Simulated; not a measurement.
# BSbH4TeO: results and run times by method

BSbH4TeO (SMILES [BH2][Sb]([OH])[TeH]) has 8 atoms, and is taken here as neutral and with spin multiplicity 1. A geometry optimisation at the B3LYP-D4/def2-SVP level (100 basis functions) needed 43 s, on 2 threads of an Intel Xeon Platinum 8488C (Sapphire Rapids). Every run below took under a minute.

Neighbour distances at the start include: Sb–Te 2.74 Å, Sb–O 2.00 Å, B–Sb 2.18 Å, Te–H 1.77 Å. Geometry optimisations, run with an electronic-structure code. Settings: def2-SVP (100 functions); core potential.
- PBE-D4: 17 s on 4 threads of an Arm Neoverse V1; energy −610.55085 hartree, dipole 2.74 D
- B3LYP-D4: 43 s on 2 threads of an Intel Xeon Platinum 8488C (Sapphire Rapids); energy −610.86017 hartree, dipole 2.73 D

No ratio is drawn from the two times, since the runs differ in hardware and settings.

The B3LYP-D4 run was launched with `dft run input.yaml --threads 2 --pin off --max-ram 3072MiB --backend cpu --events-out ev --progress --plain --runs-dir out`.

Each time is the wall time of a single run on a host shared with other jobs, which makes it rough. The times of the program are those of a development build of December 2026. Unless noted, its times include a search for a lower state from other starts. The results hold for the settings shown, and need not be converged.
